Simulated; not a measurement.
# How long does r²SCAN take for LiGeH2F?

LiGeH2F (SMILES [F][Li-][GeH2+]) has 5 atoms, and is taken here as neutral and with spin multiplicity 1. A run at the r²SCAN-D4/def2-SVP level (65 basis functions) took 1.1 s, on 1 thread of an AMD EPYC 7R43 (Zen 3).

Neighbour distances: Li–Ge 2.57 Å, Li–F 1.59 Å, Ge–H 1.59 Å. Single points, computed with an electronic-structure code. Hardware for each run: 1 thread of an AMD EPYC 7R43 (Zen 3).

| Method | Basis | Energy (hartree) | Wall time | Notes |
| --- | --- | --- | --- | --- |
| r²SCAN-D4 | def2-SVP (65 functions) | −2185.20460 | 1.1 s | no search from other starts |
| HF | STO-3G (30 functions) | −2158.25856 | 0.16 s |  |

No ratio is drawn from the two times, since the runs differ in settings.

The r²SCAN-D4/def2-SVP run was launched with `dft run input.yaml --threads 1 --pin off --max-ram 2610MiB --events-out events.jsonl --progress --plain --runs-dir runs`.

Times are wall-clock times, each measured once on a shared host, where other jobs can slow it. The program was a development build of December 2026, and later builds may differ in speed. Unless noted, its times include a search for a lower state from other starts. Results belong to these settings; their convergence is not shown here.
